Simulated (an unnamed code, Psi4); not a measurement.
InH3Br at 12 levels of theory: results, times and hardware

InH3Br has 5 atoms, and is taken here with a charge of −1 and with spin multiplicity 1. A run at the CCSD(T)/def2-TZVPPD level (164 basis functions) finished in 28 s in the unnamed code, on 4 threads of an Arm Neoverse V1, building on an earlier run.

Neighbour distances: In–Br 2.66 Å, In–H 1.76 Å. Single points, run with the unnamed code. Settings: no search from other starts; core potential; started from an earlier run. Each run used 4 threads of an Arm Neoverse V1.

Method        Basis                        Energy (hartree)  Correlation energy (hartree)  HOMO–LUMO gap (eV)  Wall time  Notes
PBE-D4        def2-TZVPD (140 functions)   −2765.79186       –                             4.46                1.1 s
r²SCAN-D4     def2-TZVPD (140 functions)   −2766.24183       –                             5.25                1.9 s
CAM-B3LYP-D4  def2-TZVPD (140 functions)   −2766.29691       –                             7.73                1.8 s
HSE06-D4      def2-TZVPD (140 functions)   −2765.88838       –                             5.44                1.6 s
LC-ωPBE       def2-TZVPD (140 functions)   −2765.87055       –                             9.59                1.2 s
B2PLYP        def2-TZVPD (140 functions)   −2765.57993       –                             –                   2.4 s      13 frozen orbitals
MP2           def2-TZVPD (140 functions)   −2764.04292       −0.59095                      –                   1.1 s      13 frozen orbitals
RPA@PBE       def2-TZVPD (140 functions)   −2764.30853       −0.89645                      –                   2.1 s      13 frozen orbitals
CCSD(T)       def2-TZVPPD (164 functions)  −2764.08862       −0.63633                      –                   28 s       13 frozen orbitals

No ratio to PBE-D4/def2-TZVPD is drawn for the higher levels, because of different settings or a start from an earlier run.

Another geometry was used too. Neighbour distances: In–Br 2.48 Å, In–H 1.69 to 1.70 Å. Single points, computed with Psi4 1.11. Settings: def2-TZVP (116 functions); core potential.

Method  Energy (hartree)  Correlation energy (hartree)  HOMO–LUMO gap (eV)  Notes
SVWN5   −2762.28855       –                             4.83                also forces
HF      −2763.43870       –                             11.13               also forces
HSE06   −2765.85510       –                             5.92                also forces
MP2     −2764.03062       −0.59192                      –                   13 frozen orbitals

The CCSD(T)/def2-TZVPPD run was launched with:
    dft run in.yaml --threads 4 --pin off --events-out ev --progress --plain --max-ram 3916MiB

Each time is the wall time of a single run on a host shared with other jobs, which makes it rough. The times of the unnamed code are those of a development build of December 2026. The results hold for the settings shown, and need not be converged.
